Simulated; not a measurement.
# Timings for K3Ge: PBE and r²SCAN

The system is a crystal of composition K3Ge. A relaxation of cell and atoms at the r²SCAN level (4 atoms, 10×10×10 k mesh) needed 1.8 min, on 1 thread of an Arm Neoverse V2.

Starting cell: 4 atoms, space group Pm-3m, edges of 5.413 Å, angles of 90°, 39.64 Å³ per atom. Relaxations of cell and atoms, computed with an electronic-structure code. Settings: a 10×10×10 k mesh; no spin polarisation. Each one ran with 1 thread of an Arm Neoverse V2.
- PBE (plane waves to 420 eV with PAW; also fields on a grid): 56 s; relaxed volume 42.01 Å³/atom, no gap
- r²SCAN (plane waves to 500 eV with PAW): 1.8 min; relaxed volume 39.95 Å³/atom, no gap

No cost ratio is given, since the runs differ in settings.

The r²SCAN run was launched with `dft run input.yaml --threads 1 --pin off --max-ram 3072MiB --backend cpu --events-out ev --progress --plain --runs-dir out`.

Times are wall-clock times, each measured once on a host shared with other jobs, which makes it rough. The times of the program are those of a development build of December 2026. The results hold for the settings shown, and need not be converged.
